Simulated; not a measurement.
What PBE and CCSD(T) cost for HfH3O3Cl

HfH3O3Cl has 8 atoms, and is taken here as neutral and with spin multiplicity 3, which need not be its ground state. A run at the CCSD(T)/def2-TZVPP level (233 basis functions) needed 3.3 min, on one NVIDIA H100 GPU and 2 threads of an AMD EPYC 7R13 (Zen 3). Every run below took under five minutes.

Neighbour distances: Hf–Cl 2.39 Å, Hf–O 1.92 Å, O–H 0.95 Å. The geometry need not be a minimum. Single points, computed with an electronic-structure code. Settings: unrestricted; core potential.

Method   Basis                       Energy (hartree)  Correlation energy (hartree)  Wall time  Hardware                                            Notes
PBE      def2-TZVP (188 functions)   −735.46160        –                             1.7 min    2 threads, AMD EPYC 7R13 (Zen 3)
r²SCAN   def2-TZVP (188 functions)   −735.73669        –                             4.5 min    2 threads, AMD EPYC 7R13 (Zen 3)
B3LYP    def2-TZVP (188 functions)   −735.87962        –                             2.9 min    2 threads, AMD EPYC 7R13 (Zen 3)
PBE0     def2-TZVP (188 functions)   −735.43297        –                             63 s       2 threads, AMD EPYC 7R13 (Zen 3)
B2PLYP   def2-TZVP (188 functions)   −735.38416        –                             3.1 min    2 threads, AMD EPYC 7R13 (Zen 3)                    12 frozen orbitals
MP2      def2-QZVPP (412 functions)  −734.58215        −1.06292                      30 s       1 × NVIDIA H100 + 2 threads, AMD EPYC 7R13 (Zen 3)  12 frozen orbitals
CCSD(T)  def2-TZVPP (233 functions)  −734.54259        −1.06796                      3.3 min    1 × NVIDIA H100 + 2 threads, AMD EPYC 7R13 (Zen 3)  12 frozen orbitals

No ratio to PBE/def2-TZVP is drawn for the higher levels, because of different hardware or settings or searches for a lower state.

Another geometry was used too. Neighbour distances: Hf–Cl 2.38 Å, Hf–O 1.92 Å, O–H 0.95 Å. Single points, computed with an electronic-structure code. Settings: unrestricted. Hardware for each run: 4 threads of an Arm Neoverse V2.

Method  Basis                         Energy (hartree)  Correlation energy (hartree)  Dipole (D)  Wall time  Notes
BLYP    ANO-RCC-VTZP (270 functions)  −15770.56251      –                             0.38        4.5 min    also forces
RPA@HF  def2-TZVP (188 functions)     −734.76523        −1.29278                      –           67 s       8 frozen orbitals; core potential

No ratio is drawn from the two times, since the runs differ in settings.

The CCSD(T)/def2-TZVPP run was launched with:
    dft run in.yaml --threads 2 --pin off --events-out ev --progress --plain --max-ram 34560MiB --backend cuda --devices 0, --max-vram 37GiB

Times are wall-clock times, each measured once on a shared host, where other jobs can slow it. Other jobs may have used the GPU too. The times of the program are those of a development build of December 2026. Unless noted, its times include a search for a lower state from other starts. The results hold for the settings shown, and need not be converged.
